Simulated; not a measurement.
# How long does r²SCAN take for Ti4RuC?

The system is a crystal of composition Ti4RuC. A run at the r²SCAN level (6 atoms, 14×14×14 k mesh) took 4.7 min, on 1 thread of an AMD EPYC (Zen 3). Every run below took under ten minutes.

Cell: 6 atoms, space group I4mm, edges of 9.275 Å, angles of 160.9°, 160.9° and 27.2°, 14.25 Å³ per atom. Single points with forces and stress, run with an electronic-structure code. Settings: a 14×14×14 k mesh; no spin polarisation. Hardware for each run: 1 thread of an AMD EPYC (Zen 3).
- PBE (plane waves to 420 eV with PAW; also bands on a path, DOS, Bader charges, populations and fields on a grid): 7.1 min; no gap, pressure 0.0 GPa, largest force 0.001 eV/Å
- r²SCAN (plane waves to 500 eV with PAW): 4.7 min; no gap, pressure −1.7 GPa, largest force 0.174 eV/Å

No ratio is drawn from the two times, since the runs differ in settings.

The r²SCAN run was launched with `dft run input.yaml --threads 1 --pin off --max-ram 2560MiB --backend cpu --events-out ev --progress --plain --runs-dir out`.

Times are wall-clock times, each measured once on a shared host, where other jobs can slow it. The program was a development build of December 2026, and later builds may differ in speed. Results belong to these settings; their convergence is not shown here.
